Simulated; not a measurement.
# C5H5NO2S: results and run times by method

C5H5NO2S (SMILES Nc1occc(=S)c1O) has 14 atoms, and is taken here as neutral and with spin multiplicity 1. A run at the r²SCAN-D4/def2-SVP level (155 basis functions) finished in 2.6 s, on 4 threads of an Arm Neoverse V1. Every run below took under ten seconds.

Neighbour distances include: C–S 1.65 Å, C–O 1.35 to 1.36 Å, C–N 1.39 Å, C–C 1.34 to 1.44 Å. Single points, run with an electronic-structure code. Each run used 4 threads of an Arm Neoverse V1.

| Method | Basis | Energy (hartree) | Wall time | Notes |
| --- | --- | --- | --- | --- |
| r²SCAN-D4 | def2-SVP (155 functions) | −796.24538 | 2.6 s | no search from other starts |
| HF | STO-3G (54 functions) | −784.43881 | 0.28 s |  |

No cost ratio is given, since the runs differ in settings.

The r²SCAN-D4/def2-SVP run was launched with `dft run input.yaml --threads 4 --pin off --max-ram 7830MiB --events-out events.jsonl --progress --plain --runs-dir runs`.

Each time is the wall time of a single run on a shared host, where other jobs can slow it. The times of the program are those of a development build of December 2026. Unless noted, its times include a search for a lower state from other starts. Results belong to these settings; their convergence is not shown here.
